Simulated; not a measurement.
# Timings for AlC127: PBEsol and HSE06

The system is a supercell of composition AlC127. A run at the HSE06 level (128 atoms, 1×1×1 shifted k mesh) finished in 45 s, on one NVIDIA GB300 GPU and 8 threads of an Arm Neoverse V2.

Cell: 128 atoms, edges of 10.052 Å, angles of 60°, 5.61 Å³ per atom. Single point with forces, populations and analysis of states, computed with an electronic-structure code. Settings: plane waves to 420 eV with PAW; a 1×1×1 shifted k mesh; spin-polarised; symmetry off. HSE06 took 45 s on one NVIDIA GB300 GPU and 8 threads of an Arm Neoverse V2. Result: largest force 0.648 eV/Å.

At one k point in this cell, the results of HSE06 may be off. The forces show that the atoms are well away from equilibrium.

Starting cell: 128 atoms, edges of 10.052 Å, angles of 60°, 5.61 Å³ per atom. Its atoms' positions may differ from those above. Relaxation of the atoms, run with an electronic-structure code. Further output: populations. Settings: plane waves to 420 eV with PAW; a 1×1×1 shifted k mesh; spin-polarised; symmetry off. PBEsol took 18 s on one NVIDIA GB300 GPU and 8 threads of an Arm Neoverse V2. Result: gap 0.07 eV, net moment 1.00 μB.

The HSE06 run was launched with `dft run in.yaml --threads 8 --pin off --max-ram 118750MiB --runs-dir r --events-out ev --progress --plain --backend cuda --devices 0,`.

Each time is the wall time of a single run on a shared host, where other jobs can slow it. Other jobs may have used the GPU too. The program was a development build of December 2026, and later builds may differ in speed. With spin, its times can include a search for a lower state. Gaps lie between the cell's highest filled and lowest empty level on the k mesh. The 1×1×1 mesh is coarse, and a denser one would cost more. Results belong to these settings; their convergence is not shown here.
